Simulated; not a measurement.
Timings for CH3AlS: LDA, CCSD(T) and more

CH3AlS (SMILES [CH2]1[AlH][S]1) has 6 atoms, and is taken here as neutral and with spin multiplicity 1. A run at the CCSD(T)/def2-TZVPP level (157 basis functions) finished in 14 s, on 2 threads of an Arm Neoverse V1. Every run below took under a minute.

Neighbour distances include: Al–S 2.11 Å, C–S 1.91 Å, Al–C 1.91 Å, Al–H 1.57 Å. Single points, run with an electronic-structure code. Hardware for each run: 2 threads of an Arm Neoverse V1.

Method     Basis                       Energy (hartree)  Correlation energy (hartree)  HOMO–LUMO gap (eV)  Dipole (D)  Wall time  Notes
LDA        def2-TZVPP (157 functions)  −677.75626        –                             3.62                –           1.5 s
revPBE-D4  def2-TZVPP (157 functions)  −680.43423        –                             3.79                –           1.5 s
B97M-V     def2-TZVPP (157 functions)  −680.40249        –                             4.15                –           7.0 s
r²SCAN-D4  def2-TZVPP (157 functions)  −680.47887        –                             4.27                2.34        4.5 s      also forces
HSE06-D4   def2-TZVPP (157 functions)  −680.24129        –                             4.82                –           2.5 s
PBE0-D4    def2-TZVPP (157 functions)  −680.25727        –                             5.59                –           2.4 s
ωB97X-V    def2-TZVPP (157 functions)  −680.44204        –                             9.73                –           6.0 s
B2PLYP     def2-TZVPP (157 functions)  −680.27441        –                             –                   –           3.7 s      11 frozen orbitals
MP2        def2-QZVPP (287 functions)  −679.55419        −0.44993                      –                   –           8.5 s      11 frozen orbitals
RPA@PBE    def2-TZVPP (157 functions)  −679.77031        −0.72255                      –                   –           2.8 s      11 frozen orbitals
CCSD(T)    def2-TZVPP (157 functions)  −679.55592        −0.47145                      –                   –           14 s       11 frozen orbitals

With matching settings and hardware, B2PLYP/def2-TZVPP took about 2.5 times as long as LDA/def2-TZVPP, RPA@PBE/def2-TZVPP about 1.9 times and CCSD(T)/def2-TZVPP about 9.5 times. No ratio to LDA/def2-TZVPP is drawn for r²SCAN-D4/def2-TZVPP or MP2/def2-QZVPP, since the runs differ in settings.

The CCSD(T)/def2-TZVPP run was launched with:
    dft run in.yaml --threads 2 --pin off --events-out ev --progress --plain --max-ram 4352MiB

Each time is the wall time of a single run on a shared host, where other jobs can slow it. The times of the program are those of a development build of December 2026. Unless noted, its times include a search for a lower state from other starts. Results belong to these settings; their convergence is not shown here.
